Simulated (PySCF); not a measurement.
# The cost of calculations on C6H10NP

C6H10NP (SMILES C#CCP(N)C1CC1) has 18 atoms, and is taken here as neutral and with spin multiplicity 1. A run at the M06/ma-def2-SVP level (198 basis functions) finished in 18 s in PySCF, on 1 thread of an Intel Xeon Platinum 8259CL (Cascade Lake). Every run below took under a minute.

Neighbour distances include: P–N 1.72 Å, C–P 1.85 to 1.87 Å, C–C 1.20 to 1.50 Å, N–H 1.02 Å. Single points, run with PySCF 2.14.0 (with in-house routines). Settings: ma-def2-SVP (198 functions); density fitting. Each run used 1 thread of an Intel Xeon Platinum 8259CL (Cascade Lake).
- M06: 18 s; energy −630.11887 hartree, HOMO–LUMO gap 5.54 eV, dipole 0.65 D
- M06-2X (continuum solvent, chloroform): 40 s; energy −630.21070 hartree, HOMO–LUMO gap 7.70 eV, dipole 0.83 D

No ratio is drawn from the two times, since the runs differ in settings.

Times are wall-clock times, each measured once on a shared host, where other jobs can slow it. The results hold for the settings shown, and need not be converged.
